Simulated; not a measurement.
# HfSi6 at 8 levels of theory: results, times and hardware

HfSi6 has 7 atoms, and is taken here with a charge of +1 and with spin multiplicity 2. A run at the CCSD(T)/def2-SVP level (140 basis functions) took 63 s, on 4 threads of an Arm Neoverse V2, building on an earlier run. Every run below took under five minutes.

Neighbour distances: Hf–Si 2.47 to 2.53 Å, Si–Si 2.28 to 2.65 Å. Single points, run with an electronic-structure code. Settings: unrestricted; no search from other starts; core potential; started from an earlier run. Hardware for each run: 4 threads of an Arm Neoverse V2.

| Method | Basis | Energy (hartree) | Correlation energy (hartree) | Wall time | Notes |
| --- | --- | --- | --- | --- | --- |
| BLYP-D4 | def2-TZVP (262 functions) | −1784.72367 | – | 14 s |  |
| PBE-D4 | def2-TZVP (262 functions) | −1783.91439 | – | 13 s | also forces |
| B97M-V | def2-TZVP (262 functions) | −1784.30252 | – | 47 s |  |
| r²SCAN-D4 | def2-TZVP (262 functions) | −1784.59173 | – | 36 s |  |
| PBE0-D4 | def2-TZVP (262 functions) | −1784.00234 | – | 47 s |  |
| B2PLYP | def2-TZVP (262 functions) | −1783.86988 | – | 40 s | 30 frozen orbitals |
| MP2 | def2-TZVP (262 functions) | −1781.68102 | −0.96384 | 21 s | 30 frozen orbitals |
| CCSD(T) | def2-SVP (140 functions) | −1780.95022 | −0.85377 | 63 s | 30 frozen orbitals |

No ratio to PBE-D4/def2-TZVP is drawn for the higher levels, since the runs differ in settings. ⟨S²⟩ of the unrestricted determinant reaches 1.03, against 0.75 for a pure spin state. The T1 diagnostic reaches 0.046, so coupled cluster is less dependable here than usual.

The CCSD(T)/def2-SVP run was launched with `dft run in.yaml --threads 4 --pin off --events-out ev --progress --plain --max-ram 4787MiB`.

Times are wall-clock times, each measured once on a host shared with other jobs, which makes it rough. The program was a development build of December 2026, and later builds may differ in speed. The results hold for the settings shown, and need not be converged.
